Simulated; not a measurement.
# How long does CCSD(T) take for C4HO?

C4HO (SMILES [C-]#CC=C=O) has 6 atoms, and is taken here with a charge of −1 and with spin multiplicity 1. A run at the CCSD(T)/def2-SVPD level (111 basis functions) finished in 10 s, on 2 threads of an Arm Neoverse V1. Every run below took under a minute.

Neighbour distances: C–O 1.18 Å, C–C 1.26 to 1.43 Å, C–H 1.10 Å. Single points, computed with an electronic-structure code. Hardware for each run: 2 threads of an Arm Neoverse V1.
- PBE0 (def2-TZVPD, 197 functions; also forces): 3.6 s; energy −227.95730 hartree, HOMO–LUMO gap 3.81 eV
- MP2 (def2-TZVPPD, 205 functions; 5 frozen orbitals): 4.2 s; energy −227.71022 hartree, correlation energy −0.83633 hartree
- CCSD(T) (def2-SVPD, 111 functions; 5 frozen orbitals): 10 s; energy −227.37698 hartree, correlation energy −0.76079 hartree

No ratio to PBE0/def2-TZVPD is drawn for MP2/def2-TZVPPD or CCSD(T)/def2-SVPD, since the runs differ in settings.

Another geometry was used too. Neighbour distances: C–O 1.20 Å, C–C 1.22 to 1.47 Å, C–H 1.08 Å. Single point, computed with an electronic-structure code. Settings: def2-SVPD (111 functions); no search from other starts. r²SCAN-D4 took 1.6 s on 2 threads of an Arm Neoverse V1. Result: energy −227.84003 hartree.

The CCSD(T)/def2-SVPD run was launched with `dft run input.yaml --threads 2 --pin off --max-ram 4350MiB --events-out events.jsonl --progress --plain --runs-dir runs`.

Each time is the wall time of a single run on a shared host, where other jobs can slow it. The times of the program are those of a development build of December 2026. Unless noted, its times include a search for a lower state from other starts. Results belong to these settings; their convergence is not shown here.
